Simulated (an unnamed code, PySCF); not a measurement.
C4H5NO2: results and run times by method

C4H5NO2 (SMILES COc1cnco1) has 12 atoms, and is taken here as neutral and with spin multiplicity 1. A run at the CCSD(T)/def2-SVP level (123 basis functions) took 44 s in the unnamed code, on 2 threads of an Intel Xeon at 2.5 GHz (Skylake/Cascade Lake).

Neighbour distances: C–O 1.32 to 1.41 Å, C–N 1.28 to 1.38 Å, C–C 1.37 Å, C–H 1.09 to 1.10 Å. Single points, computed with the unnamed code. Each one ran with 2 threads of an Intel Xeon at 2.5 GHz (Skylake/Cascade Lake).

Method   Basis                       Energy (hartree)  Correlation energy (hartree)  Wall time  Notes
MP2      def2-TZVPP (287 functions)  −359.95814        −1.30022                      21 s       7 frozen orbitals
CCSD(T)  def2-SVP (123 functions)    −359.36279        −1.12316                      44 s       7 frozen orbitals

No ratio is drawn from the two times, since the runs differ in settings.

Another geometry was used too. Neighbour distances: C–O 1.34 to 1.42 Å, C–N 1.29 to 1.37 Å, C–C 1.37 Å, C–H 1.07 to 1.09 Å. TDDFT calculation with polarisability, run with PySCF 2.14.0 (with in-house routines). Settings: def2-SVPD (186 functions); density fitting; CAM-B3LYP (8 singlets and 3 triplets). Result: lowest singlet excitation 5.88 eV, HOMO–LUMO gap 8.82 eV.

Neighbour distances: C–O 1.34 to 1.42 Å, C–N 1.29 to 1.37 Å, C–C 1.37 Å, C–H 1.07 to 1.09 Å. Single point, run with the unnamed code. Settings: def2-SVP (123 functions); no search from other starts. r²SCAN-D4 took 3.9 s on 2 threads of an Intel Xeon at 2.5 GHz (Skylake/Cascade Lake). Result: energy −360.13123 hartree, HOMO–LUMO gap 4.92 eV.

The CCSD(T)/def2-SVP run was launched with:
    dft run input.yaml --threads 2 --pin off --max-ram 5220MiB --events-out events.jsonl --progress --plain --runs-dir runs

Each time is the wall time of a single run on a shared host, where other jobs can slow it. The times of the unnamed code are those of a development build of December 2026. Unless noted, its times include a search for a lower state from other starts. Results belong to these settings; their convergence is not shown here.
